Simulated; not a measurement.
# Timings for CH4AlNOS: PBE, CCSD(T) and more

CH4AlNOS has 9 atoms, and is taken here as neutral and with spin multiplicity 1. A run at the CCSD(T)/def2-TZVPP level (233 basis functions) finished in 82 s, on 4 threads of an Arm Neoverse V2. Every run below took under five minutes.

Neighbour distances include: Al–S 2.30 Å, C–S 1.74 Å, Al–O 1.97 Å, C–O 1.41 Å. Single points, run with an electronic-structure code. Each one ran with 4 threads of an Arm Neoverse V2.

| Method | Basis | Energy (hartree) | Correlation energy (hartree) | HOMO–LUMO gap (eV) | Dipole (D) | Wall time | Notes |
| --- | --- | --- | --- | --- | --- | --- | --- |
| PBE-D4 | def2-TZVPP (233 functions) | −810.74678 | – | 4.82 | 1.53 | 1.8 s | also forces |
| r²SCAN-D4 | def2-TZVPP (233 functions) | −811.10007 | – | 5.41 | 1.57 | 3.7 s | also forces |
| PBE0-D4 | def2-TZVPP (233 functions) | −810.80197 | – | 6.76 | – | 2.2 s |  |
| ωB97M-V | def2-TZVPP (233 functions) | −811.14586 | – | 10.36 | 1.52 | 9.0 s | also forces |
| ωB97X-V | def2-TZVPP (233 functions) | −811.08314 | – | 10.89 | – | 6.0 s |  |
| B2PLYP | def2-TZVPP (233 functions) | −810.87069 | – | – | – | 4.2 s | 13 frozen orbitals |
| MP2 | def2-QZVPP (431 functions) | −810.02970 | −0.91775 | – | – | 17 s | 13 frozen orbitals |
| CCSD(T) | def2-TZVPP (233 functions) | −810.01037 | −0.92440 | – | – | 82 s | 13 frozen orbitals |

On like hardware and at like settings, r²SCAN-D4/def2-TZVPP took about 2.0 times as long as PBE-D4/def2-TZVPP, and ωB97M-V/def2-TZVPP about 5.0 times. No ratio to PBE-D4/def2-TZVPP is drawn for the other higher levels, since the runs differ in settings.

The CCSD(T)/def2-TZVPP run was launched with `dft run in.yaml --threads 4 --pin off --events-out ev --progress --plain --max-ram 10444MiB`.

Each time is the wall time of a single run on a shared host, where other jobs can slow it. The times of the program are those of a development build of December 2026. Unless noted, its times include a search for a lower state from other starts. The results hold for the settings shown, and need not be converged.
